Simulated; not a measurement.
# GeBr3Cl at 2 levels of theory: results, times and hardware

GeBr3Cl has 5 atoms, and is taken here with a charge of +1 and with spin multiplicity 2. A run at the PBE0/def2-SVPD level (188 basis functions) took 2.2 min, on 2 threads of an Intel Xeon Platinum 8259CL (Cascade Lake). Every run below took under five minutes.

Neighbour distances: Ge–Br 2.28 Å, Ge–Cl 2.14 Å. Single point, computed with an electronic-structure code. Settings: def2-SVPD (188 functions); unrestricted. PBE0 took 2.2 min on 2 threads of an Intel Xeon Platinum 8259CL (Cascade Lake). Result: energy −10256.82606 hartree.

Another geometry was used too. Neighbour distances: Ge–Br 2.28 to 2.32 Å, Ge–Cl 1.96 Å. The geometry need not be a minimum. Single point with forces, computed with an electronic-structure code. Settings: aug-cc-pVDZ (171 functions); unrestricted. r²SCANh took 77 s on 4 threads of an Intel Xeon 6975P-C (Granite Rapids). Result: energy −10259.25449 hartree.

The PBE0/def2-SVPD run was launched with `dft run input.yaml --threads 2 --pin off --max-ram 6090MiB --events-out events.jsonl --progress --plain --runs-dir runs`.

Times are wall-clock times, each measured once on a shared host, where other jobs can slow it. The program was a development build of December 2026, and later builds may differ in speed. Unless noted, its times include a search for a lower state from other starts. Results belong to these settings; their convergence is not shown here.
